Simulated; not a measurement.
# What PBE and r²SCAN cost for TaMo2B2

The system is a crystal of composition TaMo2B2. A relaxation of cell and atoms at the r²SCAN level (10 atoms, 6×6×12 k mesh) needed 6.5 min, on 2 threads of an Arm Neoverse N1. Every run below took under ten minutes.

Starting cell: 10 atoms, space group P4/mbm, edges of 6.127, 6.127 and 3.192 Å, angles of 90°, 11.98 Å³ per atom. Relaxations of cell and atoms, run with an electronic-structure code. Settings: a 6×6×12 k mesh; no spin polarisation. Each one ran with 2 threads of an Arm Neoverse N1.
- LDA (plane waves to 420 eV with PAW; also fields on a grid): 4.3 min; relaxed volume 11.39 Å³/atom, no gap
- PBE (plane waves to 420 eV with PAW; also fields on a grid): 3.8 min; relaxed volume 11.89 Å³/atom, no gap
- r²SCAN (plane waves to 500 eV with PAW): 6.5 min; relaxed volume 11.77 Å³/atom, no gap

No ratio to PBE is drawn for r²SCAN, since the runs differ in settings.

The r²SCAN run was launched with `dft run input.yaml --threads 2 --pin off --max-ram 4096MiB --backend cpu --events-out ev --progress --plain --runs-dir out`.

Each time is the wall time of a single run on a shared host, where other jobs can slow it. The program was a development build of December 2026, and later builds may differ in speed. The results hold for the settings shown, and need not be converged.
